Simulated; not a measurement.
# The cost of calculations on C2H3FGeO

C2H3FGeO has 8 atoms, and is taken here as neutral and with spin multiplicity 1. A run at the CCSD(T)/def2-TZVPP level (214 basis functions) finished in 2.2 min, on 4 threads of an Arm Neoverse V1. Every run below took under five minutes.

Neighbour distances include: Ge–O 1.86 Å, Ge–C 1.93 to 2.31 Å, C–F 1.33 Å, C–O 1.37 Å. Single points, run with an electronic-structure code. Each one ran with 4 threads of an Arm Neoverse V1.

| Method | Basis | Energy (hartree) | Correlation energy (hartree) | HOMO–LUMO gap (eV) | Dipole (D) | Wall time | Notes |
| --- | --- | --- | --- | --- | --- | --- | --- |
| PBE-D4 | def2-TZVPP (214 functions) | −2329.55525 | – | 3.54 | 1.31 | 2.2 s | also forces |
| r²SCAN-D4 | def2-TZVPP (214 functions) | −2330.00183 | – | 4.04 | 1.37 | 4.4 s | also forces |
| PBE0-D4 | def2-TZVPP (214 functions) | −2329.60710 | – | 5.69 | – | 2.6 s |  |
| ωB97M-V | def2-TZVPP (214 functions) | −2329.94060 | – | 9.80 | 1.47 | 10 s | also forces |
| ωB97X-V | def2-TZVPP (214 functions) | −2329.85903 | – | 10.10 | – | 7.0 s |  |
| B2PLYP | def2-TZVPP (214 functions) | −2329.59406 | – | – | – | 4.6 s | 13 frozen orbitals |
| MP2 | def2-QZVPP (407 functions) | −2328.61050 | −1.36775 | – | – | 18 s | 13 frozen orbitals |
| CCSD(T) | def2-TZVPP (214 functions) | −2328.28742 | −1.09799 | – | – | 2.2 min | 13 frozen orbitals |

With matching settings and hardware, r²SCAN-D4/def2-TZVPP took about 2.0 times as long as PBE-D4/def2-TZVPP, and ωB97M-V/def2-TZVPP about 4.6 times. No ratio to PBE-D4/def2-TZVPP is drawn for the other higher levels, since the runs differ in settings.

The CCSD(T)/def2-TZVPP run was launched with `dft run in.yaml --threads 4 --pin off --events-out ev --progress --plain --max-ram 10444MiB`.

Each time is the wall time of a single run on a shared host, where other jobs can slow it. The times of the program are those of a development build of December 2026. Unless noted, its times include a search for a lower state from other starts. The results hold for the settings shown, and need not be converged.
